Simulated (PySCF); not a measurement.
# HfH2SF4 at 9 levels of theory: results, times and hardware

HfH2SF4 has 8 atoms, and is taken here as neutral and with spin multiplicity 1. A run at the CCSD(T)/def2-SVP level (116 basis functions) needed 2.9 min in PySCF, on 2 threads of an AMD EPYC 7R43 (Zen 3). Every run below took under five minutes.

Neighbour distances: Hf–S 2.94 Å, Hf–F 1.90 to 1.91 Å, S–H 1.34 Å. Single points, run with PySCF 2.14.0. Settings: density fitting; core potential. Each one ran with 2 threads of an AMD EPYC 7R43 (Zen 3).

| Method | Basis | Energy (hartree) | Correlation energy (hartree) | HOMO–LUMO gap (eV) | Dipole (D) | Wall time | Notes |
| --- | --- | --- | --- | --- | --- | --- | --- |
| PBE-D4 | def2-TZVPP (250 functions) | −846.83164 | – | 6.32 | 3.63 | 21 s |  |
| SVWN5 | def2-TZVPP (250 functions) | −843.34595 | – | 6.32 | 3.72 | 17 s |  |
| r²SCAN-D4 | def2-TZVPP (250 functions) | −847.19422 | – | 6.93 | 3.70 | 37 s |  |
| B3LYP-D4 | def2-TZVPP (250 functions) | −847.40156 | – | 8.09 | 3.73 | 21 s |  |
| PBE0-D4 | def2-TZVPP (250 functions) | −846.82096 | – | 8.70 | 3.77 | 20 s |  |
| ωB97M-V | def2-TZVPP (250 functions) | −847.15786 | – | 12.23 | 3.74 | 1.7 min |  |
| PBE-QIDH | def2-TZVPP (250 functions) | −846.60899 | – | – | – | 19 s | 9 frozen orbitals |
| MP2 | def2-TZVPP (250 functions) | −846.01452 | −1.51850 | – | – | 6.3 s | 9 frozen orbitals |
| CCSD(T) | def2-SVP (116 functions) | −844.99277 | −1.16234 | – | – | 2.9 min | 9 frozen orbitals |

At the same numerical settings on the same kind of machine, ωB97M-V/def2-TZVPP took about 4.7 times as long as PBE-D4/def2-TZVPP, PBE-QIDH/def2-TZVPP about 0.89 times and MP2/def2-TZVPP about 0.30 times. A ratio under one can come from fewer iterations or a quieter host. No ratio to PBE-D4/def2-TZVPP is drawn for CCSD(T)/def2-SVP, since the runs differ in settings.

The CCSD(T)/def2-SVP run was launched with `python input.py`.

Each time is the wall time of a single run on a host shared with other jobs, which makes it rough. Results belong to these settings; their convergence is not shown here.
